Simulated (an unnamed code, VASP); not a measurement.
# The cost of calculations on Si62As

The system is a supercell of composition Si62As. A run at the HSE06 level (63 atoms, 1×1×1 k mesh) took 62 min in VASP, on one NVIDIA H100 GPU and 4 MPI ranks on an AMD EPYC 7R13 (Zen 3).

Cell: 63 atoms, edges of 10.866 Å, angles of 90°, 20.36 Å³ per atom. Single points with forces and populations, run with the unnamed code. Settings: spin-polarised. Each run used one NVIDIA H100 GPU and 2 threads of an AMD EPYC 7R13 (Zen 3).

| Method | Basis | k mesh | Gap (eV) | Largest force (eV/Å) | Net moment (μB) | Notes |
| --- | --- | --- | --- | --- | --- | --- |
| PBE | PAW, 420 eV | 1×1×1 shifted | 0.06 | 0.058 | 1.00 | symmetry off; also analysis of states |
| PBEsol | PAW, 420 eV | 2×2×2 shifted | none | 0.222 | 0.36 | also stress |
| r²SCAN | PAW, 500 eV | 1×1×1 shifted | 0.13 | 0.204 | 1.00 | symmetry off; also analysis of states |

No ratio to PBE is drawn for r²SCAN, since the runs differ in settings.

The cell is the same as above. Single points with forces, stress and populations, run with VASP 6.6.1. Settings: plane waves to 400 eV with PAW (As, Si); a 1×1×1 k mesh; spin-polarised.

| Method | Pressure (GPa) | Largest force (eV/Å) | Net moment (μB) | Wall time | Hardware | Notes |
| --- | --- | --- | --- | --- | --- | --- |
| PBEsol | −0.6 | 0.320 | 0.00 | 18 min | 1 MPI rank, Intel Xeon Platinum 8259CL (Cascade Lake) | also fields on a grid |
| HSE06 | −0.7 | 0.499 | 0.98 | 62 min | 1 × NVIDIA H100 + 4 MPI ranks, AMD EPYC 7R13 (Zen 3) | PRECFOCK = Fast |

No cost ratio is given, since the runs differ in hardware and settings. The time of HSE06 includes a first step with PBE, which took 5.8 min. A busy host probably lengthened the run of HSE06.

Each step of the HSE06 run was launched with `mpirun -np 4 vasp_gam > vasp.out`.

Each time is the wall time of a single run on a host shared with other jobs, which makes it rough. Other jobs may have used the GPU too. The unnamed code was a development build of December 2026. Gaps lie between the cell's highest filled and lowest empty level on the k mesh. Some runs may not have reached the lowest state. Results belong to these settings; their convergence is not shown here.
